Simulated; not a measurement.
# Timings for C4H2Br2Se: r²SCAN, CCSD(T) and more

C4H2Br2Se (SMILES Brc1cc[se]c1Br) has 9 atoms, and is taken here as neutral and with spin multiplicity 1. A run at the CCSD(T)/def2-SVP level (162 basis functions) needed 4.2 min, on 2 threads of an Intel Xeon at 2.5 GHz (Skylake/Cascade Lake).

Neighbour distances: C–Br 1.87 to 1.89 Å, C–Se 1.87 to 1.88 Å, C–C 1.36 to 1.44 Å, C–H 1.09 Å. Single points, run with an electronic-structure code. Each one ran with 2 threads of an Intel Xeon at 2.5 GHz (Skylake/Cascade Lake).
- MP2 (def2-TZVPP, 296 functions; 31 frozen orbitals): 76 s; energy −7698.78152 hartree, correlation energy −1.46100 hartree
- CCSD(T) (def2-SVP, 162 functions; 31 frozen orbitals): 4.2 min; energy −7697.49672 hartree, correlation energy −1.27782 hartree

No ratio is drawn from the two times, since the runs differ in settings.

Another geometry was used too. Neighbour distances: C–Br 1.88 to 1.89 Å, C–Se 1.86 to 1.87 Å, C–C 1.36 to 1.42 Å, C–H 1.07 to 1.08 Å. Single point, computed with an electronic-structure code. Settings: def2-SVP (162 functions); no search from other starts. r²SCAN-D4 took 8.4 s on 2 threads of an Intel Xeon at 2.5 GHz (Skylake/Cascade Lake). Result: energy −7702.33339 hartree, HOMO–LUMO gap 4.11 eV.

The CCSD(T)/def2-SVP run was launched with `dft run input.yaml --threads 2 --pin off --max-ram 5220MiB --events-out events.jsonl --progress --plain --runs-dir runs`.

Times are wall-clock times, each measured once on a shared host, where other jobs can slow it. The program was a development build of December 2026, and later builds may differ in speed. Unless noted, its times include a search for a lower state from other starts. The results hold for the settings shown, and need not be converged.
